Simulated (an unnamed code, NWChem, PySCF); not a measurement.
# How long does CCSD(T) take for Si2NH7O2?

Si2NH7O2 (SMILES O[SiH2]N[SiH2]O) has 12 atoms, and is taken here as neutral and with spin multiplicity 1. A run at the CCSD(T)/def2-TZVPP level (275 basis functions) finished in 3.0 min in the unnamed code, on 4 threads of an Arm Neoverse V2.

Neighbour distances include: Si–O 1.65 Å, Si–N 1.71 to 1.72 Å, Si–H 1.48 to 1.49 Å, O–H 0.96 Å. Single points, computed with the unnamed code. Each one ran with 4 threads of an Arm Neoverse V2.

| Method | Basis | Energy (hartree) | Correlation energy (hartree) | HOMO–LUMO gap (eV) | Dipole (D) | Wall time | Notes |
| --- | --- | --- | --- | --- | --- | --- | --- |
| PBE-D4 | def2-TZVPP (275 functions) | −788.13300 | – | 6.20 | 2.51 | 2.3 s | also forces |
| r²SCAN-D4 | def2-TZVPP (275 functions) | −788.51038 | – | 7.02 | 2.57 | 4.1 s | also forces |
| PBE0-D4 | def2-TZVPP (275 functions) | −788.19843 | – | 8.45 | – | 2.9 s |  |
| ωB97M-V | def2-TZVPP (275 functions) | −788.55324 | – | 12.32 | 2.59 | 10 s | also forces |
| ωB97X-V | def2-TZVPP (275 functions) | −788.50574 | – | 12.82 | – | 7.5 s |  |
| B2PLYP | def2-TZVPP (275 functions) | −788.28743 | – | – | – | 4.9 s | 13 frozen orbitals |
| MP2 | def2-QZVPP (521 functions) | −787.44647 | −1.01379 | – | – | 22 s | 13 frozen orbitals |
| CCSD(T) | def2-TZVPP (275 functions) | −787.41575 | −1.01266 | – | – | 3.0 min | 13 frozen orbitals |

With matching settings and hardware, r²SCAN-D4/def2-TZVPP took about 1.8 times as long as PBE-D4/def2-TZVPP, and ωB97M-V/def2-TZVPP about 4.3 times. No ratio to PBE-D4/def2-TZVPP is drawn for the other higher levels, since the runs differ in settings.

Neighbour distances include: Si–O 1.65 Å, Si–N 1.71 to 1.72 Å, Si–H 1.48 to 1.49 Å, O–H 0.96 Å. Single points, computed with PySCF 2.14.0. Hardware for each run: 1 thread of an Intel Xeon at 2.5 GHz (Skylake/Cascade Lake).

| Method | Basis | Energy (hartree) | Correlation energy (hartree) | HOMO–LUMO gap (eV) | Dipole (D) | Notes |
| --- | --- | --- | --- | --- | --- | --- |
| PBE | 6-311+G** (168 functions) | −788.07648 | – | 5.76 | 2.64 | also forces |
| PBE0 | 6-31G* (92 functions) | −787.99751 | – | 8.94 | 2.86 | also forces |
| B2PLYP | pcseg-1 (113 functions) | −788.00647 | – | – | – | 13 frozen orbitals |
| MP2 | 6-31G* (92 functions) | −786.88589 | −0.67477 | – | – | 13 frozen orbitals; also forces |

The geometry is the same as just above. Single points with forces, computed with NWChem 7.3.0. Settings: 6-31G* (92 functions). Each run used 1 thread of an Intel Xeon Platinum 8488C (Sapphire Rapids).

| Method | Energy (hartree) | Correlation energy (hartree) | HOMO–LUMO gap (eV) | Dipole (D) | Notes |
| --- | --- | --- | --- | --- | --- |
| B3LYP | −788.50978 | – | 8.39 | 2.84 |  |
| MP2 | −786.88589 | −0.67477 | – | – | 13 frozen orbitals |

The CCSD(T)/def2-TZVPP run was launched with `dft run in.yaml --threads 4 --pin off --events-out ev --progress --plain --max-ram 10444MiB`.

Each time is the wall time of a single run on a shared host, where other jobs can slow it. The unnamed code was a development build of December 2026, and later builds may differ in speed. Unless noted, its times include a search for a lower state from other starts. The results hold for the settings shown, and need not be converged.
